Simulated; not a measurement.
# C5H7ClF2: results and run times by method

C5H7ClF2 (SMILES FC(F)(Cl)C1CCC1) has 15 atoms, and is taken here as neutral and with spin multiplicity 1. A run at the r²SCAN-D4/def2-SVP level (151 basis functions) needed 2.4 s, on 4 threads of an Arm Neoverse V1.

Neighbour distances: C–Cl 1.79 Å, C–F 1.35 Å, C–C 1.51 to 1.54 Å, C–H 1.09 Å. Single points, run with an electronic-structure code. Each run used 4 threads of an Arm Neoverse V1.

| Method | Basis | Energy (hartree) | Wall time | Notes |
| --- | --- | --- | --- | --- |
| r²SCAN-D4 | def2-SVP (151 functions) | −853.94570 | 2.4 s | no search from other starts |
| HF | STO-3G (51 functions) | −841.77250 | 0.24 s |  |

No cost ratio is given, since the runs differ in settings.

The r²SCAN-D4/def2-SVP run was launched with `dft run input.yaml --threads 4 --pin off --max-ram 7830MiB --events-out events.jsonl --progress --plain --runs-dir runs`.

Each time is the wall time of a single run on a shared host, where other jobs can slow it. The times of the program are those of a development build of December 2026. Unless noted, its times include a search for a lower state from other starts. The results hold for the settings shown, and need not be converged.
